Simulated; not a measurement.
# How long does r²SCAN take for WFe3?

The system is a crystal of composition WFe3. A relaxation of cell and atoms at the r²SCAN level (4 atoms, 12×12×12 k mesh) finished in 4.2 min, on 1 thread of an Arm Neoverse V1.

Starting cell: 4 atoms, space group Pm-3m, edges of 3.634 Å, angles of 90°, 11.99 Å³ per atom. Relaxations of cell and atoms, run with an electronic-structure code. Further output: populations. Settings: a 12×12×12 k mesh; spin-polarised.

| Method | Basis | Relaxed volume (Å³/atom) | Gap (eV) | Net moment (μB) | Wall time | Hardware |
| --- | --- | --- | --- | --- | --- | --- |
| PBE | PAW, 420 eV | 11.82 | none | 2.05 | 2.2 min | 1 thread, AMD EPYC 7R43 (Zen 3) |
| r²SCAN | PAW, 500 eV | 11.97 | none | 3.91 | 4.2 min | 1 thread, Arm Neoverse V1 |

No ratio is drawn from the two times, since the runs differ in hardware and settings.

The r²SCAN run was launched with `dft run input.yaml --threads 1 --pin off --max-ram 2560MiB --backend cpu --events-out ev --progress --plain --runs-dir out`.

Times are wall-clock times, each measured once on a shared host, where other jobs can slow it. The times of the program are those of a development build of December 2026. With spin, its times can include a search for a lower state. Some runs may not have reached the lowest state. Results belong to these settings; their convergence is not shown here.
